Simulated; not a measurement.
# AlH3S at 13 levels of theory: results, times and hardware

AlH3S has 5 atoms, and is taken here as neutral and with spin multiplicity 3, which need not be its ground state. A run at the CCSDT(Q)/cc-pVDZ level (51 basis functions) finished in 49 s, on 1 thread of an Arm Neoverse V2.

Neighbour distances: Al–H 1.59 Å. No bond of normal length joins AlH2, H and S, which come within 1.76 Å. The geometry need not be a minimum. Single points, run with an electronic-structure code. Hardware for each run: 1 thread of an Arm Neoverse V2.

| Method | Basis | Energy (hartree) | Correlation energy (hartree) | Wall time | Notes |
| --- | --- | --- | --- | --- | --- |
| PBE | cc-pVDZ (51 functions) | −641.96992 | – | 12 s | unrestricted |
| revPBE | cc-pVDZ (51 functions) | −642.16773 | – | 12 s | unrestricted |
| r²SCAN | cc-pVDZ (51 functions) | −642.22996 | – | 28 s | unrestricted |
| HF | cc-pVDZ (51 functions) | −641.09033 | – | 1.3 s | unrestricted |
| B3LYP | cc-pVDZ (51 functions) | −642.33357 | – | 11 s | unrestricted |
| PBE0 | cc-pVDZ (51 functions) | −642.02913 | – | 10 s | unrestricted |
| ωB97M-V | cc-pVDZ (51 functions) | −642.22696 | – | 22 s | unrestricted |
| B2PLYP | cc-pVDZ (51 functions) | −642.02022 | – | 8.0 s | 10 frozen orbitals; unrestricted |
| MP2 | 6-31G (32 functions) | −642.44953 | −0.07622 | 0.45 s | 10 frozen orbitals; restricted open-shell; no search from other starts; scalar-relativistic; also forces |
| RPA@PBE | cc-pVDZ (51 functions) | −641.43860 | −0.37223 | 27 s | 10 frozen orbitals; unrestricted |
| SC-NEVPT2(4,4) | cc-pVDZ (51 functions) | −641.26838 | – | 4.5 s | frozen core; restricted open-shell |
| CCSD(T) | cc-pVDZ (51 functions) | −641.30958 | −0.21926 | 8.5 s | 10 frozen orbitals; unrestricted |
| CCSDT(Q) | cc-pVDZ (51 functions) | −641.31099 | −0.22067 | 49 s | 10 frozen orbitals; unrestricted |

No ratio to PBE/cc-pVDZ is drawn for the higher levels, because of different settings or searches for a lower state. CCSDT(Q)/cc-pVDZ lies 1.41 millihartree below CCSD(T)/cc-pVDZ.

The CCSDT(Q)/cc-pVDZ run was launched with `dft run in.yaml --threads 1 --pin off --events-out ev --progress --plain --max-ram 2393MiB`.

Each time is the wall time of a single run on a shared host, where other jobs can slow it. The times of the program are those of a development build of December 2026. Unless noted, its times include a search for a lower state from other starts. The results hold for the settings shown, and need not be converged.
